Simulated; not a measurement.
# What HF and r²SCAN cost for InSiNH6

InSiNH6 (SMILES [NH2][InH2-][SiH2+]) has 9 atoms, and is taken here as neutral and with spin multiplicity 1. A run at the r²SCAN-D4/def2-SVP level (88 basis functions) needed 1.8 s, on 2 threads of an Arm Neoverse V2.

Neighbour distances include: In–Si 2.67 Å, In–N 2.03 Å, In–H 1.70 to 1.72 Å, Si–H 1.48 Å. Single points, computed with an electronic-structure code. Each run used 2 threads of an Arm Neoverse V2.
- r²SCAN-D4 (def2-SVP, 88 functions; no search from other starts; core potential): 1.8 s; energy −537.74886 hartree, HOMO–LUMO gap 1.15 eV
- HF (STO-3G, 47 functions): 0.38 s; energy −6025.62997 hartree

No ratio is drawn from the two times, since the runs differ in settings.

The r²SCAN-D4/def2-SVP run was launched with `dft run input.yaml --threads 2 --pin off --max-ram 4350MiB --events-out events.jsonl --progress --plain --runs-dir runs`.

Each time is the wall time of a single run on a host shared with other jobs, which makes it rough. The program was a development build of December 2026, and later builds may differ in speed. Unless noted, its times include a search for a lower state from other starts. The results hold for the settings shown, and need not be converged.
